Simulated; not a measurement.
# The cost of calculations on Rb3Sb

The system is a crystal of composition Rb3Sb. A relaxation of cell and atoms at the r²SCAN level (8 atoms, 3×3×3 k mesh) needed 4.4 min, on 1 thread of an Arm Neoverse V1.

Starting cell: 8 atoms, space group Cmcm, edges of 7.659, 7.659 and 5.719 Å, angles of 90°, 90° and 115.2°, 37.94 Å³ per atom. Relaxation of cell and atoms, run with an electronic-structure code. Further output: fields on a grid. Settings: plane waves to 500 eV with PAW; a 3×3×3 k mesh; no spin polarisation. r²SCAN took 4.4 min on 1 thread of an Arm Neoverse V1. Result: relaxed volume 47.15 Å³/atom, gap 0.01 eV.

Starting cell: 8 atoms, space group Cmcm, edges of 7.739, 7.739 and 8.517 Å, angles of 90°, 90° and 125.3°, 52.05 Å³ per atom. Relaxation of cell and atoms, computed with an electronic-structure code. Settings: plane waves to 420 eV with PAW; a 4×4×2 k mesh; no spin polarisation. PBE took 43 s on 1 thread of an AMD EPYC 7R13 (Zen 3). Result: relaxed volume 52.44 Å³/atom, no gap.

The r²SCAN run was launched with `dft run input.yaml --threads 1 --pin off --max-ram 2560MiB --backend cpu --events-out ev --progress --plain --runs-dir out`.

Each time is the wall time of a single run on a shared host, where other jobs can slow it. The times of the program are those of a development build of December 2026. Gaps are read on the k mesh, which can miss the band edges. Results belong to these settings; their convergence is not shown here.
